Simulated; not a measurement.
# The cost of calculations on Hf31GaO63

The system is a supercell of composition Hf31GaO63. A run at the HSE06 level (95 atoms, 1×1×1 k mesh) needed 54 s, on one NVIDIA H100 GPU and 4 threads of an AMD EPYC 7R13 (Zen 3). Every run below took under a minute.

Cell: 95 atoms, edges of 10.589, 11.438 and 10.203 Å, angles of 90°, 90° and 62.4°, 11.53 Å³ per atom. Single points with forces, computed with an electronic-structure code. Settings: spin-polarised; total moment held. Each run used one NVIDIA H100 GPU and 4 threads of an AMD EPYC 7R13 (Zen 3).

| Method | Basis | k mesh | Gap (eV) | Largest force (eV/Å) | Net moment (μB) | Wall time |
| --- | --- | --- | --- | --- | --- | --- |
| PBE | PAW (an earlier set), 420 eV | 1×1×1 shifted | 0.81 | 0.041 | 1.00 | 6.9 s |
| r²SCAN | PAW (an earlier set), 500 eV | 1×1×1 | 1.25 | 0.295 | 1.00 | 6.7 s |
| HSE06 | PAW (an earlier set), 420 eV | 1×1×1 | 1.82 | 0.366 | 1.00 | 54 s |

No ratio to PBE is drawn for r²SCAN or HSE06, since the runs differ in settings.

Times are wall-clock times, each measured once on a host shared with other jobs, which makes it rough. Other jobs may have used the GPU too. The times of the program are those of a development build of December 2026. With spin, its times can include a search for a lower state. Gaps lie between the cell's highest filled and lowest empty level on the k mesh. The results hold for the settings shown, and need not be converged.
